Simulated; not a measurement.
# GaSi62 at 4 levels of theory: results, times and hardware

The system is a supercell of composition GaSi62 with a charge of −1 per cell. A run at the HSE06 level (63 atoms, 1×1×1 shifted k mesh) took 48 s, on one NVIDIA H100 GPU and 2 threads of an AMD EPYC 7R13 (Zen 3).

Cell: 63 atoms, edges of 10.866 Å, angles of 90°, 20.36 Å³ per atom. Single points with forces, populations and analysis of states, computed with an electronic-structure code. Settings: a 1×1×1 shifted k mesh; no spin polarisation; symmetry off. Each one ran with one NVIDIA H100 GPU and 2 threads of an AMD EPYC 7R13 (Zen 3).
- LDA (plane waves to 420 eV with PAW): 26 s; gap 0.41 eV, largest force 0.130 eV/Å
- PBE (plane waves to 420 eV with PAW): 23 s; gap 0.42 eV, largest force 0.079 eV/Å
- r²SCAN (plane waves to 500 eV with PAW): 28 s; gap 0.48 eV, largest force 0.237 eV/Å
- HSE06 (plane waves to 420 eV with PAW): 48 s; largest force 0.280 eV/Å

No ratio to PBE is drawn for r²SCAN or HSE06, because of different settings or a GPU on a shared host. At one k point in this cell, the results of HSE06 may be off.

The HSE06 run was launched with `dft run in.yaml --threads 2 --pin off --max-ram 30400MiB --runs-dir r --events-out ev --progress --plain --backend cuda --devices 0, --max-vram 18GiB`.

Times are wall-clock times, each measured once on a host shared with other jobs, which makes it rough. Other jobs may have used the GPU too. The times of the program are those of a development build of December 2026. Gaps lie between the cell's highest filled and lowest empty level on the k mesh. Results belong to these settings; their convergence is not shown here.
